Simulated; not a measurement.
C3H7P at 3 levels of theory: results, times and hardware

C3H7P (SMILES C1CPC1) has 11 atoms, and is taken here as neutral and with spin multiplicity 1. A run at the CCSD(T)/def2-SVP level (95 basis functions) needed 3.6 s, on 2 threads of an Intel Xeon at 2.7 GHz. Every run below took under ten seconds.

Neighbour distances: C–P 1.89 Å, C–C 1.54 Å, P–H 1.43 Å, C–H 1.10 Å. Single points, computed with an electronic-structure code. Each run used 2 threads of an Intel Xeon at 2.7 GHz.

Method   Basis                       Energy (hartree)  Correlation energy (hartree)  Wall time  Notes
MP2      def2-TZVPP (233 functions)  −459.11028        −0.67068                      5.1 s      8 frozen orbitals
CCSD(T)  def2-SVP (95 functions)     −458.80960        −0.61789                      3.6 s      8 frozen orbitals

No ratio is drawn from the two times, since the runs differ in settings.

Another geometry was used too. Neighbour distances: C–P 1.88 Å, C–C 1.53 Å, P–H 1.41 Å, C–H 1.09 Å. Single point, computed with an electronic-structure code. Settings: def2-SVP (95 functions); no search from other starts. r²SCAN-D4 took 1.8 s on 2 threads of an Intel Xeon at 2.7 GHz. Result: energy −459.55827 hartree.

The CCSD(T)/def2-SVP run was launched with:
    dft run input.yaml --threads 2 --pin off --max-ram 4350MiB --events-out events.jsonl --progress --plain --runs-dir runs

Each time is the wall time of a single run on a host shared with other jobs, which makes it rough. The times of the program are those of a development build of December 2026. Unless noted, its times include a search for a lower state from other starts. The results hold for the settings shown, and need not be converged.
